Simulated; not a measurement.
Timings for CH3AlOSi: HF and r²SCAN

CH3AlOSi has 7 atoms, and is taken here as neutral and with spin multiplicity 1. A run at the r²SCAN-D4/def2-SVP level (79 basis functions) finished in 1.2 s, on 2 threads of an Arm Neoverse V1.

Neighbour distances include: Al–Si 2.41 Å, Al–O 1.67 Å, Si–C 1.78 Å, O–H 0.95 Å. Single points, run with an electronic-structure code. Hardware for each run: 2 threads of an Arm Neoverse V1.

Method     Basis                    Energy (hartree)  Wall time  Notes
r²SCAN-D4  def2-SVP (79 functions)  −646.63865        1.2 s      no search from other starts
HF         STO-3G (31 functions)    −637.45341        0.10 s

No cost ratio is given, since the runs differ in settings.

The r²SCAN-D4/def2-SVP run was launched with:
    dft run input.yaml --threads 2 --pin off --max-ram 4350MiB --events-out events.jsonl --progress --plain --runs-dir runs

Times are wall-clock times, each measured once on a shared host, where other jobs can slow it. The program was a development build of December 2026, and later builds may differ in speed. Unless noted, its times include a search for a lower state from other starts. The results hold for the settings shown, and need not be converged.
